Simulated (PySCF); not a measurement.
# C9H16P at 2 levels of theory: results, times and hardware

C9H16P (SMILES CCC1=C[PH2+]C=C1C(C)C) has 26 atoms, and is taken here with a charge of +1 and with spin multiplicity 1. An NMR calculation at the PBE0/pcSseg-1 level (257 basis functions) took 72 s in PySCF, on 1 thread of an Arm Neoverse V2. Every run below took under five minutes.

Neighbour distances: C–P 1.77 Å, C–C 1.36 to 1.54 Å, P–H 1.41 Å, C–H 1.09 to 1.11 Å. NMR calculations, computed with PySCF 2.14.0 (with in-house routines). Settings: pcSseg-1 (257 functions); density fitting. Each one ran with 1 thread of an Arm Neoverse V2.
- PBE: 86 s; mean C shielding 100.6 ppm, mean H shielding 28.19 ppm, HOMO–LUMO gap 3.21 eV
- PBE0 (continuum solvent, methanol): 72 s; mean C shielding 105.7 ppm, mean H shielding 28.29 ppm, HOMO–LUMO gap 5.23 eV

No ratio is drawn from the two times, since the runs differ in settings.

Times are wall-clock times, each measured once on a host shared with other jobs, which makes it rough. The results hold for the settings shown, and need not be converged.
